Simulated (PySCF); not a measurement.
# What OLYP and PBE0 cost for C4H6O3

C4H6O3 (SMILES O=C1OCCCO1) has 13 atoms, and is taken here as neutral and with spin multiplicity 1. A TDDFT calculation at the PBE0/def2-SVPD level (197 basis functions) finished in 34 s in PySCF, on 1 thread of an Intel Xeon Platinum 8488C (Sapphire Rapids).

Neighbour distances: C–O 1.19 to 1.42 Å, C–C 1.52 Å, C–H 1.09 to 1.10 Å. TDDFT calculations with polarisability, computed with PySCF 2.14.0 (with in-house routines). Settings: density fitting. Hardware for each run: 1 thread of an Intel Xeon Platinum 8488C (Sapphire Rapids).

| Method | Basis | Lowest singlet excitation (eV) | HOMO–LUMO gap (eV) | Wall time | Notes |
| --- | --- | --- | --- | --- | --- |
| OLYP | 3-21G (75 functions) | 6.94 | 6.75 | 5.2 s | 1 singlet; Tamm–Dancoff; continuum solvent, chloroform |
| PBE0 | def2-SVPD (197 functions) | 6.82 | 8.48 | 34 s | 6 singlets and 2 triplets |

No ratio is drawn from the two times, since the runs differ in settings.

Each time is the wall time of a single run on a shared host, where other jobs can slow it. Results belong to these settings; their convergence is not shown here.
